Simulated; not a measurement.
# The cost of calculations on CH4BLiSi

CH4BLiSi has 8 atoms, and is taken here as neutral and with spin multiplicity 1. A run at the r²SCAN-D4/def2-SVP level (75 basis functions) took 3.6 s, on 1 thread of an Arm Neoverse V1.

Neighbour distances include: Si–C 1.89 Å, Li–Si 2.51 Å, B–C 1.38 Å, Li–C 2.42 Å. Single points, run with an electronic-structure code. Hardware for each run: 1 thread of an Arm Neoverse V1.

| Method | Basis | Energy (hartree) | Wall time | Notes |
| --- | --- | --- | --- | --- |
| r²SCAN-D4 | def2-SVP (75 functions) | −361.97226 | 3.6 s | no search from other starts |
| HF | STO-3G (28 functions) | −356.89308 | 0.14 s |  |

No ratio is drawn from the two times, since the runs differ in settings.

The r²SCAN-D4/def2-SVP run was launched with `dft run input.yaml --threads 1 --pin off --max-ram 2610MiB --events-out events.jsonl --progress --plain --runs-dir runs`.

Each time is the wall time of a single run on a host shared with other jobs, which makes it rough. The program was a development build of December 2026, and later builds may differ in speed. Unless noted, its times include a search for a lower state from other starts. The results hold for the settings shown, and need not be converged.
